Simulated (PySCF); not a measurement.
# Si3F8: results and run times by method

Si3F8 has 11 atoms, and is taken here as neutral and with spin multiplicity 1. An NMR calculation at the PBE0/pcSseg-1 level (208 basis functions) took 92 s in PySCF, on 1 thread of an AMD EPYC.

Neighbour distances: Si–Si 2.33 to 2.34 Å, Si–F 1.60 to 1.62 Å. NMR calculations, run with PySCF 2.14.0 (with in-house routines). Settings: pcSseg-1 (208 functions); density fitting. Hardware for each run: 1 thread of an AMD EPYC.

| Method | HOMO–LUMO gap (eV) | Wall time | Notes |
| --- | --- | --- | --- |
| KT2 | 5.48 | 93 s |  |
| PBE0 | 7.76 | 92 s | also field gradients and fields on a grid |

No ratio is drawn from the two times, since the runs differ in settings.

Times are wall-clock times, each measured once on a host shared with other jobs, which makes it rough. The results hold for the settings shown, and need not be converged.
